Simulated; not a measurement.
# LiPd2Pb at 2 levels of theory: results, times and hardware

The system is a crystal of composition LiPd2Pb. A relaxation of cell and atoms at the r²SCAN level (4 atoms, 12×12×12 k mesh) finished in 73 s, on 1 thread of an Arm Neoverse V2. Every run below took under five minutes.

Starting cell: 4 atoms, space group Fm-3m, edges of 4.553 Å, angles of 60°, 16.68 Å³ per atom. Relaxations of cell and atoms, run with an electronic-structure code. Settings: a 12×12×12 k mesh; no spin polarisation.
- PBE (plane waves to 420 eV with PAW): 45 s on 1 thread of an Arm Neoverse V1; relaxed volume 17.14 Å³/atom, no gap
- r²SCAN (plane waves to 500 eV with PAW): 73 s on 1 thread of an Arm Neoverse V2; relaxed volume 16.63 Å³/atom, no gap

No ratio is drawn from the two times, since the runs differ in hardware and settings.

The r²SCAN run was launched with `dft run input.yaml --threads 1 --pin off --max-ram 2560MiB --backend cpu --events-out ev --progress --plain --runs-dir out`.

Times are wall-clock times, each measured once on a host shared with other jobs, which makes it rough. The times of the program are those of a development build of December 2026. Results belong to these settings; their convergence is not shown here.
